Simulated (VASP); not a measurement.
# Timings for Li3H2: PBE and r²SCAN

The system is a crystal of composition Li3H2. A run at the r²SCAN level (5 atoms, 14×14×14 k mesh) finished in 64 min in VASP, with 1 MPI rank on an AMD EPYC (Zen 5).

Cell: 5 atoms, space group Immm, edges of 4.992 Å, angles of 147.5°, 129.7° and 61.2°, 10.20 Å³ per atom. Single points with forces and stress, run with VASP 6.6.1. Settings: a 14×14×14 k mesh; no spin polarisation.
- PBE (plane waves to 520 eV with PAW (H, Li_sv); also fields on a grid): 8.5 min with 1 MPI rank on an Intel Xeon Platinum 8259CL (Cascade Lake); no gap, largest force 0.003 eV/Å
- r²SCAN (plane waves to 830 eV with PAW (H, Li_sv)): 64 min with 1 MPI rank on an AMD EPYC (Zen 5); no gap, pressure 0.0 GPa, largest force 0.042 eV/Å

No cost ratio is given, since the runs differ in hardware and settings. The time of r²SCAN includes a first step with PBE, which took 9.0 min.

Each step of the r²SCAN run was launched with `mpirun -np 1 vasp_std > vasp.out`.

Times are wall-clock times, each measured once on a shared host, where other jobs can slow it. The results hold for the settings shown, and need not be converged.
